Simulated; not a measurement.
How long does PBE0 take for Si2NH7O3?

Si2NH7O3 has 13 atoms, and is taken here with a charge of −1 and with spin multiplicity 2. A run at the PBE0-D4/def2-TZVPD level (306 basis functions) finished in 4.9 s, on one NVIDIA H100 GPU and 2 threads of an AMD EPYC 7R13 (Zen 3).

Neighbour distances include: Si–O 1.65 to 1.66 Å, Si–N 1.72 to 1.74 Å, Si–H 1.49 to 1.50 Å, O–H 0.96 Å. Single points, run with an electronic-structure code. Settings: def2-TZVPD (306 functions); unrestricted; no search from other starts. Each run used one NVIDIA H100 GPU and 2 threads of an AMD EPYC 7R13 (Zen 3).

Method   Energy (hartree)  Wall time  Notes
PBE-D4   −863.37537        2.3 s      started from an earlier run
LC-ωPBE  −863.61482        3.7 s      started from an earlier run
PBE0-D4  −863.42969        4.9 s

No ratio to PBE-D4 is drawn for LC-ωPBE or PBE0-D4, because of different settings or a start from an earlier run. The highest filled level lies above zero in at least one run, where the extra charge is then held only by the finite basis.

The PBE0-D4 run was launched with:
    dft run in.yaml --threads 2 --pin off --events-out ev --progress --plain --max-ram 20480MiB --backend cuda --devices 0, --max-vram 18GiB

Each time is the wall time of a single run on a host shared with other jobs, which makes it rough. Other jobs may have used the GPU too. The times of the program are those of a development build of December 2026. The results hold for the settings shown, and need not be converged.
